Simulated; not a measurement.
```
Mn Pu
1.0
     0.00000    3.69899    3.69899
     3.69899    0.00000    3.69899
     3.69899    3.69899    0.00000
Mn Pu
4 2
Direct
  0.62500 0.62500 0.62500
  0.12500 0.62500 0.62500
  0.62500 0.62500 0.12500
  0.62500 0.12500 0.62500
  0.00000 0.00000 0.00000
  0.25000 0.25000 0.25000
```

Level: HSE06, collinear spin; 420 eV; 4×4×4 Γ-centred mesh; fermi-dirac occupations (width 0.1 eV); the program, fixed geometry.

Magnetic state (the lowest found among several starts): Mn1 down, Mn2 down, Mn3 up, Mn4 down, Pu5 up, Pu6 up.

[The picture that belongs here is missing.]

Panels from left to right: valence density on a log scale, spin density, ELF, in the plane spanned by b and c at height 0.625 along a; atoms within 0.2 Å of the plane are lettered, and the cell is drawn twice along b and c. The fields are smooth PAW ones with compensation charges, not the true ones near nuclei.

On a coarse grid of this plane the smooth valence density runs from 0.166 to 28 e/Å³ and the ELF reaches 0.91; the spin density lies between -7.91 and 7.82 e/Å³.

Caveats: the k mesh is coarse if the cell is a metal.

A run of the calculation behind this (6 atoms in its input) took 95 s (wall time) on 4 threads (processor not recorded). The program was a development build.
